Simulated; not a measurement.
# Timings for CH5FSSi: r²SCAN and PBE0

CH5FSSi (SMILES C[SiH](F)S) has 9 atoms, and is taken here as neutral and with spin multiplicity 3, which need not be its ground state. A run at the PBE0/def2-TZVPD level (211 basis functions) finished in 7.5 s, on 2 threads of an Intel Xeon 6975P-C (Granite Rapids). Every run below took under ten seconds.

Neighbour distances include: Si–S 2.15 Å, Si–F 1.63 Å, Si–C 1.86 Å, S–H 1.35 Å. Single point, computed with an electronic-structure code. Settings: def2-TZVPD (211 functions); unrestricted. PBE0 took 7.5 s on 2 threads of an Intel Xeon 6975P-C (Granite Rapids). Result: energy −828.22224 hartree.

Another geometry was used too. Neighbour distances include: Si–S 2.15 Å, Si–F 1.61 Å, Si–C 1.88 Å, S–H 1.33 Å. Single point, run with an electronic-structure code. Settings: def2-SVP (89 functions); unrestricted; no search from other starts. r²SCAN-D4 took 1.3 s on 2 threads of an Intel Xeon 6975P-C (Granite Rapids). Result: energy −828.07946 hartree.

The PBE0/def2-TZVPD run was launched with `dft run input.yaml --threads 2 --pin off --max-ram 4350MiB --events-out events.jsonl --progress --plain --runs-dir runs`.

Times are wall-clock times, each measured once on a shared host, where other jobs can slow it. The times of the program are those of a development build of December 2026. Unless noted, its times include a search for a lower state from other starts. Results belong to these settings; their convergence is not shown here.
